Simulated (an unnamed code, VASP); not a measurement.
PbCl2: results and run times by method

The system is a crystal of composition PbCl2. A run at the G₀W₀@PBE level (3 atoms, 4×4×4 k mesh) needed 14 s in the unnamed code, on one NVIDIA H100 GPU and 2 threads of an AMD EPYC 7R13 (Zen 3).

Cell: 3 atoms, space group Fm-3m, edges of 4.954 Å, angles of 60°, 28.66 Å³ per atom. Single points, run with the unnamed code. Settings: a 4×4×4 k mesh; no spin polarisation.

Method       Basis        Gap (eV)  Pressure (GPa)  Wall time  Hardware                                            Notes
PBE          PAW, 420 eV  3.41      1.0             0.75 s     4 threads, Arm Neoverse N1                          also forces and stress
r²SCAN       PAW, 500 eV  3.83      0.0             0.85 s     4 threads, Arm Neoverse V2                          also forces and stress
HF           PAW, 420 eV  10.45     4.7             53 s       2 threads, Arm Neoverse V1                          also forces, stress and bands on a path
HSE06        PAW, 420 eV  4.39      0.2             16 s       4 threads, Arm Neoverse N1                          also forces and stress
PBE0         PAW, 420 eV  5.09      0.2             49 s       2 threads, Arm Neoverse V1                          also forces, stress and bands on a path
G₀W₀@HSE06   PAW, 420 eV  5.29      –               22 s       1 × NVIDIA H100 + 2 threads, AMD EPYC 7R13 (Zen 3)  471 empty bands; screening to 180 eV; contour deformation
G₀W₀@PBE     PAW, 420 eV  4.86      –               14 s       1 × NVIDIA H100 + 2 threads, AMD EPYC 7R13 (Zen 3)  914 empty bands; screening to 260 eV; contour deformation
G₀W₀@r²SCAN  PAW, 500 eV  5.07      –               7.6 s      1 × NVIDIA H100 + 2 threads, AMD EPYC 7R13 (Zen 3)  471 empty bands; screening to 180 eV; contour deformation

At the same numerical settings on the same kind of machine, PBE0 took about as long as HF. No ratio to HF is drawn for the other higher levels, since the runs differ in hardware and settings. The gap is 0.98 eV wider with HSE06 than with PBE. The 5.29 eV of G₀W₀@HSE06 is a quasiparticle gap; its starting point has 4.39 eV.

Starting cell: 3 atoms, space group Fm-3m, edges of 4.994 Å, angles of 60°, 29.36 Å³ per atom. Relaxations of cell and atoms, computed with VASP 6.6.1. Settings: a 6×6×6 k mesh; no spin polarisation. Hardware for each run: 1 MPI rank on an Intel Xeon Platinum 8375C (Ice Lake).

Method  Basis                   Relaxed volume (Å³/atom)  Gap (eV)
LDA     PAW (Cl, Pb_d), 500 eV  26.59                     3.14
r²SCAN  PAW (Cl, Pb_d), 550 eV  28.63                     3.91

Starting cell: 3 atoms, space group Fm-3m, edges of 4.954 Å, angles of 60°, 28.66 Å³ per atom. Relaxation of cell and atoms, computed with the unnamed code. Settings: plane waves to 420 eV with PAW; a 4×4×4 k mesh; no spin polarisation. HSE06 took 40 s on 2 threads of an Arm Neoverse V1. Result: relaxed volume 28.85 Å³/atom, gap 4.40 eV.

The HSE06 (relaxation) run was launched with:
    dft run input.yaml --threads 2 --pin off --max-ram 2211MiB --backend cpu --events-out ev --progress --plain --runs-dir out

Each time is the wall time of a single run on a host shared with other jobs, which makes it rough. Other jobs may have used the GPU too. The times of the unnamed code are those of a development build of December 2026. Gaps are read on the k mesh, which can miss the band edges. The results hold for the settings shown, and need not be converged.
